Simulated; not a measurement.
# W5H12O21 at 8 levels of theory: results, times and hardware

W5H12O21 has 38 atoms, and is taken here as neutral and with spin multiplicity 1. A run at the RPA@PBE/def2-SVP level (514 basis functions) finished in 20 s, on one NVIDIA H100 GPU and 2 threads of an AMD EPYC 7R13 (Zen 3), building on an earlier run. Every run below took under a minute.

Neighbour distances: W–W 3.29 to 3.75 Å, W–O 1.72 to 2.49 Å, O–H 0.97 to 1.05 Å. Single points, run with an electronic-structure code. Settings: no search from other starts; core potential. Each one ran with one NVIDIA H100 GPU and 2 threads of an AMD EPYC 7R13 (Zen 3).

| Method | Basis | Energy (hartree) | Correlation energy (hartree) | HOMO–LUMO gap (eV) | Dipole (D) | Wall time | Notes |
| --- | --- | --- | --- | --- | --- | --- | --- |
| PBE-D4 | def2-TZVP (923 functions) | −1923.03837 | – | 3.26 | – | 11 s | density fitting; started from an earlier run |
| revPBE-D4 | def2-TZVP (923 functions) | −1924.33718 | – | 3.27 | – | 12 s | density fitting; started from an earlier run |
| r²SCAN-D4 | def2-TZVP (923 functions) | −1923.84035 | – | 3.61 | 5.30 | 14 s | density fitting; started from an earlier run; also forces |
| HF | def2-SVPD (754 functions) | −1910.58980 | – | – | – | 7.5 s | density fitting |
| PBE0-D4 | def2-TZVP (923 functions) | −1922.57470 | – | 5.42 | 5.35 | 16 s | density fitting; started from an earlier run; also forces |
| r²SCANh-D4 | def2-TZVP (923 functions) | −1923.55278 | – | 4.43 | – | 14 s | density fitting; started from an earlier run |
| MP2 | def2-SVP (514 functions) | −1916.48793 | −6.03467 | – | – | 16 s | 21 frozen orbitals; started from an earlier run |
| RPA@PBE | def2-SVP (514 functions) | −1918.37138 | −8.40513 | – | – | 20 s | 21 frozen orbitals; started from an earlier run |

No ratio to PBE-D4/def2-TZVP is drawn for the higher levels, because of different settings or a start from an earlier run. A busy host probably lengthened the run of MP2/def2-SVP.

The RPA@PBE/def2-SVP run was launched with `dft run in.yaml --threads 2 --pin off --events-out ev --progress --plain --max-ram 32768MiB --backend cuda --devices 0, --max-vram 18GiB`.

Each time is the wall time of a single run on a shared host, where other jobs can slow it. Other jobs may have used the GPU too. The program was a development build of December 2026, and later builds may differ in speed. Results belong to these settings; their convergence is not shown here.
